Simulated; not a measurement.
# Timings for Cd7S7: PBE, RPA@PBE and more

Cd7S7 has 14 atoms, and is taken here as neutral and with spin multiplicity 1. A run at the RPA@PBE/def2-TZVP level (539 basis functions) took 16 s, on one NVIDIA H100 GPU and 2 threads of an AMD EPYC 7R13 (Zen 3), building on an earlier run. Every run below took under a minute.

Neighbour distances: Cd–Cd 3.20 to 3.55 Å, Cd–S 2.31 to 2.84 Å. Single points, computed with an electronic-structure code. Settings: no search from other starts.

| Method | Basis | Energy (hartree) | Correlation energy (hartree) | HOMO–LUMO gap (eV) | Dipole (D) | Wall time | Hardware | Notes |
| --- | --- | --- | --- | --- | --- | --- | --- | --- |
| PBE-D4 | def2-TZVP (539 functions) | −3961.14933 | – | 0.63 | 10.33 | 8.5 s | 1 × NVIDIA H100 + 2 threads, AMD EPYC 7R13 (Zen 3) | density fitting; core potential; started from an earlier run; also forces |
| r²SCAN-D4 | def2-TZVP (539 functions) | −3962.51117 | – | 0.85 | – | 10 s | 1 × NVIDIA H100 + 2 threads, AMD EPYC 7R13 (Zen 3) | density fitting; core potential; started from an earlier run |
| HF | STO-3G (252 functions) | −40634.16933 | – | 7.79 | – | 55 s | 2 threads, AMD EPYC 7R13 (Zen 3) |  |
| HSE06-D4 | def2-TZVP (539 functions) | −3961.23169 | – | 1.47 | 11.77 | 14 s | 1 × NVIDIA H100 + 2 threads, AMD EPYC 7R13 (Zen 3) | density fitting; core potential; started from an earlier run; also forces |
| PBE0-D4 | def2-TZVP (539 functions) | −3961.28834 | – | 2.20 | – | 15 s | 1 × NVIDIA H100 + 2 threads, AMD EPYC 7R13 (Zen 3) | density fitting; core potential; started from an earlier run |
| MP2 | def2-TZVP (539 functions) | −3956.02546 | −4.73883 | – | – | 7.5 s | 1 × NVIDIA H100 + 2 threads, AMD EPYC 7R13 (Zen 3) | 35 frozen orbitals; core potential; started from an earlier run |
| RPA@PBE | def2-TZVP (539 functions) | −3957.54099 | −6.53222 | – | – | 16 s | 1 × NVIDIA H100 + 2 threads, AMD EPYC 7R13 (Zen 3) | 35 frozen orbitals; core potential; started from an earlier run |

No ratio to PBE-D4/def2-TZVP is drawn for the higher levels, because of different settings or a start from an earlier run.

The RPA@PBE/def2-TZVP run was launched with `dft run in.yaml --threads 2 --pin off --events-out ev --progress --plain --max-ram 32768MiB --backend cuda --devices 0, --max-vram 18GiB`.

Times are wall-clock times, each measured once on a shared host, where other jobs can slow it. Other jobs may have used the GPU too. The program was a development build of December 2026, and later builds may differ in speed. The results hold for the settings shown, and need not be converged.
